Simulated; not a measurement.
# Timings for HfNb2: PBE, r²SCAN and more

The system is a crystal of composition HfNb2. A run at the r²SCAN level (6 atoms, 8×8×8 k mesh) took 2.0 min, on 1 thread of an Arm Neoverse V1. Every run below took under five minutes.

Cell: 6 atoms, space group Fd-3m, edges of 5.532 Å, angles of 60°, 19.96 Å³ per atom. Single points with forces, stress, bands on a path, DOS, Bader charges, populations and fields on a grid, computed with an electronic-structure code. Settings: an 8×8×8 k mesh; no spin polarisation. Each one ran with 1 thread of an Arm Neoverse V1.
- PBE (plane waves to 420 eV with PAW): 69 s; no gap, pressure 0.0 GPa
- PBEsol (plane waves to 420 eV with PAW): 66 s; no gap, pressure −5.2 GPa
- r²SCAN (plane waves to 500 eV with PAW): 2.0 min; no gap, pressure −1.2 GPa

No ratio to PBE is drawn for r²SCAN, since the runs differ in settings.

The r²SCAN run was launched with `dft run input.yaml --threads 1 --pin off --max-ram 2560MiB --backend cpu --events-out ev --progress --plain --runs-dir out`.

Times are wall-clock times, each measured once on a host shared with other jobs, which makes it rough. The times of the program are those of a development build of December 2026. The results hold for the settings shown, and need not be converged.
